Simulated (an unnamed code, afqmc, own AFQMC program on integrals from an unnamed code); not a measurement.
# AlSiH3 at 12 levels of theory: results, times and hardware

AlSiH3 has 5 atoms, and is taken here with a charge of +1 and with spin multiplicity 2. A run at the CCSDT(Q)/cc-pVTZ level (110 basis functions) needed 13 s in the unnamed code, on one NVIDIA H100 GPU and 2 threads of an AMD EPYC 7R13 (Zen 3).

Neighbour distances: Al–Si 2.59 Å, Si–H 1.50 Å. Single points, run with the unnamed code. Settings: unrestricted.

| Method | Basis | Energy (hartree) | Correlation energy (hartree) | Wall time | Hardware | Notes |
| --- | --- | --- | --- | --- | --- | --- |
| PBE | cc-pVTZ (110 functions) | −533.11999 | – | 1.5 s | 1 × NVIDIA H100 + 2 threads, AMD EPYC 7R13 (Zen 3) |  |
| B97M-V | cc-pVTZ (110 functions) | −533.27855 | – | 2.0 s | 1 × NVIDIA H100 + 2 threads, AMD EPYC 7R13 (Zen 3) |  |
| r²SCAN | cc-pVTZ (110 functions) | −533.35325 | – | 3.7 s | 1 thread, AMD EPYC 7R13 (Zen 3) |  |
| HF | cc-pVTZ (110 functions) | −532.32890 | – | 1.3 s | 1 thread, AMD EPYC 7R13 (Zen 3) |  |
| B3LYP | cc-pVTZ (110 functions) | −533.45963 | – | 1.6 s | 1 × NVIDIA H100 + 2 threads, AMD EPYC 7R13 (Zen 3) |  |
| PBE0 | cc-pVTZ (110 functions) | −533.17317 | – | 2.2 s | 1 thread, AMD EPYC 7R13 (Zen 3) |  |
| ωB97M-V | cc-pVTZ (110 functions) | −533.36559 | – | 7.5 s | 1 thread, AMD EPYC 7R13 (Zen 3) |  |
| B2PLYP | cc-pVTZ (110 functions) | −533.17274 | – | 1.6 s | 1 × NVIDIA H100 + 2 threads, AMD EPYC 7R13 (Zen 3) | 10 frozen orbitals |
| RPA@PBE | cc-pVTZ (110 functions) | −532.65666 | −0.35368 | 1.6 s | 1 × NVIDIA H100 + 2 threads, AMD EPYC 7R13 (Zen 3) | 10 frozen orbitals |
| CCSD(T) | cc-pVTZ (110 functions) | −532.52355 | −0.19464 | 4.0 s | 1 × NVIDIA H100 + 2 threads, AMD EPYC 7R13 (Zen 3) | 10 frozen orbitals; also forces |
| CCSD(T) | def2-QZVPP (230 functions) | −532.54078 | −0.20364 | 5.5 s | 1 × NVIDIA H100 + 1 thread, AMD EPYC 7R13 (Zen 3) | 10 frozen orbitals |
| CCSDT(Q) | cc-pVTZ (110 functions) | −532.52499 | −0.19608 | 13 s | 1 × NVIDIA H100 + 2 threads, AMD EPYC 7R13 (Zen 3) | 10 frozen orbitals |

No ratio to PBE/cc-pVTZ is drawn for the higher levels, because of different hardware or settings or searches for a lower state. CCSDT(Q)/cc-pVTZ lies 1.44 millihartree below CCSD(T)/cc-pVTZ.

The geometry is the same as above. Single point, run with afqmc (an in-house AFQMC program). Settings: cc-pVTZ (110 functions); unrestricted; 9 correlated electrons; integrals made beforehand. AFQMC/HF (phaseless, with the HF trial state; statistical error 0.89 millihartree) on one NVIDIA H100 GPU and 2 threads of an AMD EPYC 7R13 (Zen 3). Result: energy −532.52442 hartree.

The CCSDT(Q)/cc-pVTZ run was launched with `dft run in.yaml --threads 2 --pin off --events-out ev --progress --plain --max-ram 15360MiB --backend cuda --devices 0, --max-vram 18GiB`.

Each time is the wall time of a single run on a host shared with other jobs, which makes it rough. Other jobs may have used the GPU too. The times of the unnamed code are those of a development build of December 2026. Unless noted, its times include a search for a lower state from other starts. Results belong to these settings; their convergence is not shown here.
